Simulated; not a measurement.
# What PBE and RPA@PBE cost for C8H14MnO6

C8H14MnO6 has 29 atoms, and is taken here as neutral and with spin multiplicity 4, which need not be its ground state. A run at the RPA@PBE/def2-TZVP level (563 basis functions) needed 12 s, on one NVIDIA H100 GPU and 2 threads of an AMD EPYC 7R13 (Zen 3), building on an earlier run. Every run below took under a minute.

Neighbour distances include: Mn–O 1.90 to 2.29 Å, C–O 1.28 to 1.42 Å, C–C 1.40 Å, O–H 0.97 Å. Single points, run with an electronic-structure code. Settings: unrestricted; no search from other starts. Each run used one NVIDIA H100 GPU and 2 threads of an AMD EPYC 7R13 (Zen 3).

| Method | Basis | Energy (hartree) | Correlation energy (hartree) | Wall time | Notes |
| --- | --- | --- | --- | --- | --- |
| BLYP-D4 | def2-TZVP (563 functions) | −1915.94940 | – | 3.6 s | density fitting; started from an earlier run |
| PBE-D4 | def2-TZVP (563 functions) | −1914.95503 | – | 4.3 s | density fitting; started from an earlier run |
| r²SCAN-D4 | def2-TZVP (563 functions) | −1915.62870 | – | 7.0 s | density fitting; started from an earlier run |
| HF | STO-3G (102 functions) | −1888.26231 | – | 2.3 s |  |
| HSE06-D4 | def2-TZVP (563 functions) | −1914.91149 | – | 5.5 s | density fitting; started from an earlier run |
| PBE0-D4 | def2-TZVP (563 functions) | −1914.95731 | – | 4.3 s | density fitting; started from an earlier run |
| B2PLYP | def2-TZVP (563 functions) | −1915.22067 | – | 6.0 s | 19 frozen orbitals; density fitting; started from an earlier run |
| MP2 | def2-TZVP (563 functions) | −1913.48382 | −3.06874 | 11 s | 19 frozen orbitals; started from an earlier run |
| RPA@PBE | def2-TZVP (563 functions) | −1915.05294 | −4.97007 | 12 s | 19 frozen orbitals; started from an earlier run |

No ratio to PBE-D4/def2-TZVP is drawn for the higher levels, because of different settings or a start from an earlier run. ⟨S²⟩ of the unrestricted determinant reaches 5.05, against 3.75 for a pure spin state.

The RPA@PBE/def2-TZVP run was launched with `dft run in.yaml --threads 2 --pin off --events-out ev --progress --plain --max-ram 31744MiB --backend cuda --devices 0, --max-vram 18GiB`.

Each time is the wall time of a single run on a shared host, where other jobs can slow it. Other jobs may have used the GPU too. The program was a development build of December 2026, and later builds may differ in speed. The results hold for the settings shown, and need not be converged.
